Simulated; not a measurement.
# How long does RPA@PBE take for C13H10N2?

C13H10N2 (SMILES N#CC1=C(c2cccnc2)C2C=CC1C2) has 25 atoms, and is taken here as neutral and with spin multiplicity 1. A run at the RPA@PBE/def2-SVP level (260 basis functions) needed 18 s, on 4 threads of an Arm Neoverse V1, building on an earlier run. Every run below took under a minute.

Neighbour distances: C–N 1.17 to 1.34 Å, C–C 1.34 to 1.55 Å, C–H 1.09 to 1.10 Å. Single points, run with an electronic-structure code. Each run used 4 threads of an Arm Neoverse V1.

| Method | Basis | Energy (hartree) | Correlation energy (hartree) | HOMO–LUMO gap (eV) | Dipole (D) | Wall time | Notes |
| --- | --- | --- | --- | --- | --- | --- | --- |
| PBE-D4 | def2-SVP (260 functions) | −609.66314 | – | 2.70 | – | 6.5 s | no search from other starts; started from an earlier run |
| r²SCAN-D4 | def2-TZVP (525 functions) | −610.70645 | – | 2.91 | 3.05 | 30 s | no search from other starts; started from an earlier run; also forces |
| HF | 6-31G (155 functions) | −606.67713 | – | 9.81 | – | 3.1 s | no search from other starts |
| B3LYP | aug-cc-pVDZ (435 functions) | −610.89261 | – | – | – | 37 s |  |
| PBE0-D4 | def2-SVP (260 functions) | −609.70483 | – | 4.44 | – | 11 s | no search from other starts; started from an earlier run |
| MP2 | def2-SVP (260 functions) | −608.49102 | −2.01769 | – | – | 15 s | 15 frozen orbitals; no search from other starts; started from an earlier run |
| RPA@PBE | def2-SVP (260 functions) | −609.46631 | −3.10271 | – | – | 18 s | 15 frozen orbitals; no search from other starts; started from an earlier run |

No ratio to PBE-D4/def2-SVP is drawn for the higher levels, because of different settings or a start from an earlier run.

The RPA@PBE/def2-SVP run was launched with `dft run in.yaml --threads 4 --pin off --events-out ev --progress --plain --max-ram 6963MiB`.

Times are wall-clock times, each measured once on a shared host, where other jobs can slow it. The program was a development build of December 2026, and later builds may differ in speed. Unless noted, its times include a search for a lower state from other starts. Results belong to these settings; their convergence is not shown here.
